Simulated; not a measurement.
# Mo3Te6: results and run times by method

Mo3Te6 has 9 atoms, and is taken here with a charge of −1 and with spin multiplicity 2. A run at the BHLYP-D4/def2-TZVP level (420 basis functions) needed 11 s, on one NVIDIA H100 GPU and 2 threads of an AMD EPYC 7R13 (Zen 3), building on an earlier run. Every run below took under a minute.

Neighbour distances: Te–Te 2.85 Å, Mo–Te 2.50 to 2.98 Å, Mo–Mo 2.32 to 2.73 Å. Single points, run with an electronic-structure code. Settings: def2-TZVP (420 functions); unrestricted; no search from other starts; density fitting; core potential; started from an earlier run. Each one ran with one NVIDIA H100 GPU and 2 threads of an AMD EPYC 7R13 (Zen 3).

| Method | Energy (hartree) | Wall time |
| --- | --- | --- |
| PBE-D4 | −1813.46147 | 4.4 s |
| r²SCAN-D4 | −1814.09103 | 9.0 s |
| BHLYP-D4 | −1812.57506 | 11 s |
| LC-ωPBE | −1813.40132 | 14 s |
| r²SCANh-D4 | −1813.93974 | 12 s |

No ratio to PBE-D4 is drawn for the higher levels, because of a start from an earlier run. ⟨S²⟩ of the unrestricted determinant reaches 1.60, against 0.75 for a pure spin state.

The BHLYP-D4 run was launched with `dft run in.yaml --threads 2 --pin off --events-out ev --progress --plain --max-ram 20480MiB --backend cuda --devices 0, --max-vram 18GiB`.

Times are wall-clock times, each measured once on a shared host, where other jobs can slow it. Other jobs may have used the GPU too. The program was a development build of December 2026, and later builds may differ in speed. Results belong to these settings; their convergence is not shown here.
